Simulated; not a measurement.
# What PBE and r²SCAN cost for B3As4

The system is a crystal of composition B3As4. A run at the r²SCAN level (7 atoms, 12×12×12 k mesh) took 80 s, on 1 thread of an Intel Xeon Platinum 8375C (Ice Lake). Every run below took under five minutes.

Starting cell: 7 atoms, space group R-3m, edges of 11.651 Å, angles of 16.6°, 16.14 Å³ per atom. Relaxation of cell and atoms, computed with an electronic-structure code. Settings: plane waves to 420 eV with PAW; a 12×12×12 k mesh; no spin polarisation. PBE took 4.4 min on 1 thread of an Intel Xeon Platinum 8375C (Ice Lake). Result: relaxed volume 16.29 Å³/atom, no gap.

Another cell: 7 atoms, space group R-3m, edges of 11.816 Å, angles of 16.4°, 16.29 Å³ per atom. Single point with forces and stress, run with an electronic-structure code. Settings: plane waves to 500 eV with PAW; a 12×12×12 k mesh; no spin polarisation. r²SCAN took 80 s on 1 thread of an Intel Xeon Platinum 8375C (Ice Lake). Result: no gap, pressure −1.3 GPa, largest force 0.217 eV/Å.

The r²SCAN run was launched with `dft run input.yaml --threads 1 --pin off --max-ram 2560MiB --backend cpu --events-out ev --progress --plain --runs-dir out`.

Each time is the wall time of a single run on a shared host, where other jobs can slow it. The times of the program are those of a development build of December 2026. Results belong to these settings; their convergence is not shown here.
